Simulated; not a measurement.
How long does PBE0 take for C12H15BF4OS?

C12H15BF4OS (SMILES F[B-](F)(F)F.O=C(C[S+]1CCCC1)c1ccccc1) has 34 atoms, and is taken here as neutral and with spin multiplicity 3, which need not be its ground state. A run at the PBE0-D4/def2-TZVP level (685 basis functions) finished in 7.5 s, on one NVIDIA H100 GPU and 2 threads of an AMD EPYC 7R13 (Zen 3). Every run below took under ten seconds.

Neighbour distances include: C–S 1.84 to 1.86 Å, B–F 1.37 to 1.46 Å, C–O 1.23 Å, C–C 1.40 to 1.53 Å. No bond of normal length joins BF4 and C12H15OS, which come within 1.94 Å. Single points, run with an electronic-structure code. Settings: def2-TZVP (685 functions); unrestricted; no search from other starts; density fitting. Each one ran with one NVIDIA H100 GPU and 2 threads of an AMD EPYC 7R13 (Zen 3).

Method   Energy (hartree)  Wall time  Notes
PBE-D4   −1363.18820       9.5 s      started from an earlier run
PBE0-D4  −1363.25887       7.5 s

No ratio is drawn from the two times, since the runs differ in settings.

The PBE0-D4 run was launched with:
    dft run in.yaml --threads 2 --pin off --events-out ev --progress --plain --max-ram 31744MiB --backend cuda --devices 0, --max-vram 18GiB

Each time is the wall time of a single run on a shared host, where other jobs can slow it. Other jobs may have used the GPU too. The times of the program are those of a development build of December 2026. Results belong to these settings; their convergence is not shown here.
